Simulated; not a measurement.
# How long does PBE0 take for B7N7?

B7N7 has 14 atoms, and is taken here as neutral and with spin multiplicity 3, which need not be its ground state. A run at the PBE0-D4/def2-TZVP level (434 basis functions) finished in 5.5 s, on one NVIDIA H100 GPU and 2 threads of an AMD EPYC 7R13 (Zen 3). Every run below took under ten seconds.

Neighbour distances: B–N 1.29 to 1.55 Å, B–B 1.77 to 2.09 Å. Single points, computed with an electronic-structure code. Settings: def2-TZVP (434 functions); unrestricted; no search from other starts; density fitting. Each one ran with one NVIDIA H100 GPU and 2 threads of an AMD EPYC 7R13 (Zen 3).

| Method | Energy (hartree) | Wall time | Notes |
| --- | --- | --- | --- |
| PBE-D4 | −556.79382 | 7.0 s | started from an earlier run |
| PBE0-D4 | −556.79528 | 5.5 s |  |

No ratio is drawn from the two times, since the runs differ in settings.

The PBE0-D4 run was launched with `dft run in.yaml --threads 2 --pin off --events-out ev --progress --plain --max-ram 22528MiB --backend cuda --devices 0, --max-vram 18GiB`.

Times are wall-clock times, each measured once on a host shared with other jobs, which makes it rough. Other jobs may have used the GPU too. The times of the program are those of a development build of December 2026. The results hold for the settings shown, and need not be converged.
